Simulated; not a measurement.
# LiAg2Ge at 2 levels of theory: results, times and hardware

The system is a crystal of composition LiAg2Ge. A relaxation of cell and atoms at the r²SCAN level (4 atoms, 12×12×12 k mesh) finished in 64 s, on 1 thread of an Arm Neoverse V1. Every run below took under five minutes.

Starting cell: 4 atoms, space group Fm-3m, edges of 4.496 Å, angles of 60°, 16.07 Å³ per atom. Relaxations of cell and atoms, computed with an electronic-structure code. Settings: a 12×12×12 k mesh; no spin polarisation.
- PBE (plane waves to 420 eV with PAW): 24 s on 1 thread of an Intel Xeon Platinum 8488C (Sapphire Rapids); relaxed volume 16.66 Å³/atom, no gap
- r²SCAN (plane waves to 500 eV with PAW): 64 s on 1 thread of an Arm Neoverse V1; relaxed volume 16.13 Å³/atom, no gap

No cost ratio is given, since the runs differ in hardware and settings.

The r²SCAN run was launched with `dft run input.yaml --threads 1 --pin off --max-ram 2560MiB --backend cpu --events-out ev --progress --plain --runs-dir out`.

Times are wall-clock times, each measured once on a shared host, where other jobs can slow it. The times of the program are those of a development build of December 2026. Results belong to these settings; their convergence is not shown here.
